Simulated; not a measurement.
# How long does r²SCAN take for MgGa63As63?

The system is a supercell of composition MgGa63As63 with a charge of −1 per cell. A run at the r²SCAN level (127 atoms, 2×2×2 shifted k mesh) took 51 s, on one NVIDIA H100 GPU and 4 threads of an AMD EPYC 7R13 (Zen 3). Every run below took under a minute.

Cell: 127 atoms, edges of 16.023 Å, angles of 60°, 22.90 Å³ per atom. Single points with forces, computed with an electronic-structure code. Settings: spin-polarised; total moment held. Hardware for each run: one NVIDIA H100 GPU and 4 threads of an AMD EPYC 7R13 (Zen 3).

| Method | Basis | k mesh | Gap (eV) | Largest force (eV/Å) | Net moment (μB) | Wall time | Notes |
| --- | --- | --- | --- | --- | --- | --- | --- |
| PBE | PAW (an earlier set), 420 eV | 1×1×1 | 0.05 | 0.121 | 1.00 | 5.6 s | started from an earlier run |
| r²SCAN | PAW (an earlier set), 500 eV | 2×2×2 shifted | none | 0.372 | 1.00 | 51 s |  |

No cost ratio is given, since the runs differ in settings.

Times are wall-clock times, each measured once on a shared host, where other jobs can slow it. Other jobs may have used the GPU too. The times of the program are those of a development build of December 2026. With spin, its times can include a search for a lower state. Gaps lie between the cell's highest filled and lowest empty level on the k mesh. The results hold for the settings shown, and need not be converged.
